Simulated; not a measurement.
# What LDA and CCSD(T) cost for CH8BFSi2

CH8BFSi2 (SMILES B[SiH2][SiH](C)F) has 13 atoms, and is taken here as neutral and with spin multiplicity 1. A run at the CCSD(T)/def2-TZVPP level (289 basis functions) needed 2.8 min, on 4 threads of an AMD EPYC 7B13 (Zen 3). Every run below took under five minutes.

Neighbour distances include: Si–Si 2.36 Å, Si–F 1.61 Å, Si–C 1.86 Å, B–Si 1.99 Å. Single points, computed with an electronic-structure code. Hardware for each run: 4 threads of an AMD EPYC 7B13 (Zen 3).

| Method | Basis | Energy (hartree) | Correlation energy (hartree) | HOMO–LUMO gap (eV) | Dipole (D) | Wall time | Notes |
| --- | --- | --- | --- | --- | --- | --- | --- |
| LDA | def2-TZVPP (289 functions) | −743.04233 | – | 3.14 | – | 1.4 s |  |
| revPBE-D4 | def2-TZVPP (289 functions) | −746.56629 | – | 3.36 | – | 2.2 s |  |
| B97M-V | def2-TZVPP (289 functions) | −746.54955 | – | 3.78 | – | 8.0 s |  |
| r²SCAN-D4 | def2-TZVPP (289 functions) | −746.58062 | – | 3.82 | 1.58 | 4.3 s | also forces |
| HSE06-D4 | def2-TZVPP (289 functions) | −746.27199 | – | 4.54 | – | 3.4 s |  |
| PBE0-D4 | def2-TZVPP (289 functions) | −746.29493 | – | 5.31 | – | 3.1 s |  |
| r²SCANh-D4 | def2-TZVPP (289 functions) | −746.57102 | – | 4.54 | – | 4.7 s |  |
| PBE-QIDH | def2-TZVPP (289 functions) | −746.09550 | – | – | – | 6.0 s | 13 frozen orbitals |
| MP2 | def2-QZVPP (551 functions) | −745.50578 | −0.83358 | – | – | 23 s | 13 frozen orbitals |
| RPA@PBE | def2-TZVPP (289 functions) | −745.93915 | −1.35994 | – | – | 4.9 s | 13 frozen orbitals |
| CCSD(T) | def2-TZVPP (289 functions) | −745.51189 | −0.86565 | – | – | 2.8 min | 13 frozen orbitals |

On like hardware and at like settings, PBE-QIDH/def2-TZVPP took about 4.4 times as long as LDA/def2-TZVPP, RPA@PBE/def2-TZVPP about 3.6 times and CCSD(T)/def2-TZVPP about 120 times. No ratio to LDA/def2-TZVPP is drawn for r²SCAN-D4/def2-TZVPP or MP2/def2-QZVPP, since the runs differ in settings.

The CCSD(T)/def2-TZVPP run was launched with `dft run in.yaml --threads 4 --pin off --events-out ev --progress --plain --max-ram 10444MiB`.

Each time is the wall time of a single run on a shared host, where other jobs can slow it. The program was a development build of December 2026, and later builds may differ in speed. Unless noted, its times include a search for a lower state from other starts. Results belong to these settings; their convergence is not shown here.
